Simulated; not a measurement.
# Timings for C2H4AlGe: PBE0, CCSD(T) and more

C2H4AlGe has 8 atoms, and is taken here as neutral and with spin multiplicity 2. A run at the CCSD(T)/def2-SVP level (98 basis functions) needed 36 s, on 2 threads of an Intel Xeon at 2.5 GHz (Skylake/Cascade Lake). Every run below took under a minute.

Neighbour distances include: Al–Ge 2.67 Å, Ge–C 2.04 Å, Al–C 1.90 to 2.20 Å, C–C 1.39 Å. Single points, computed with an electronic-structure code. Settings: unrestricted. Each run used 2 threads of an Intel Xeon at 2.5 GHz (Skylake/Cascade Lake).

| Method | Basis | Energy (hartree) | Correlation energy (hartree) | Dipole (D) | Wall time | Notes |
| --- | --- | --- | --- | --- | --- | --- |
| PBE0 | def2-TZVPD (207 functions) | −2397.53125 | – | 0.97 | 24 s | also forces |
| MP2 | def2-TZVPP (208 functions) | −2395.92085 | −0.61643 | – | 26 s | 16 frozen orbitals |
| CCSD(T) | def2-SVP (98 functions) | −2395.45571 | −0.58726 | – | 36 s | 16 frozen orbitals |

No ratio to PBE0/def2-TZVPD is drawn for MP2/def2-TZVPP or CCSD(T)/def2-SVP, since the runs differ in settings. ⟨S²⟩ of the unrestricted determinant reaches 0.92, against 0.75 for a pure spin state.

The CCSD(T)/def2-SVP run was launched with `dft run input.yaml --threads 2 --pin off --max-ram 4350MiB --events-out events.jsonl --progress --plain --runs-dir runs`.

Each time is the wall time of a single run on a shared host, where other jobs can slow it. The program was a development build of December 2026, and later builds may differ in speed. Unless noted, its times include a search for a lower state from other starts. The results hold for the settings shown, and need not be converged.
